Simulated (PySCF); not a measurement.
# What WP04 and PBE0 cost for C8H6O3

C8H6O3 (SMILES O=Cc1ccc(C(=O)O)cc1) has 17 atoms, and is taken here as neutral and with spin multiplicity 1. A run at the PBE0/def2-SVPD level (277 basis functions) finished in 52 s in PySCF, on 1 thread of an Intel Xeon at 2.7 GHz. Every run below took under five minutes.

Neighbour distances: C–O 1.20 to 1.34 Å, C–C 1.39 to 1.49 Å, O–H 0.97 Å, C–H 1.09 to 1.12 Å. NMR calculation with field gradients, run with PySCF 2.14.0 (with in-house routines). Settings: pcSseg-1 (217 functions); density fitting; continuum solvent, chloroform. WP04 took 63 s on 1 thread of an Intel Xeon at 2.7 GHz. Result: mean C shielding 22.7 ppm, mean H shielding 23.34 ppm, HOMO–LUMO gap 4.37 eV.

The geometry is the same as above. Single point, run with PySCF 2.14.0 (with in-house routines). Settings: def2-SVPD (277 functions); density fitting; continuum solvent, chloroform. PBE0 took 52 s on 1 thread of an Intel Xeon at 2.7 GHz. Result: energy −533.20695 hartree, HOMO–LUMO gap 5.33 eV, dipole 1.77 D.

Times are wall-clock times, each measured once on a host shared with other jobs, which makes it rough. The results hold for the settings shown, and need not be converged.
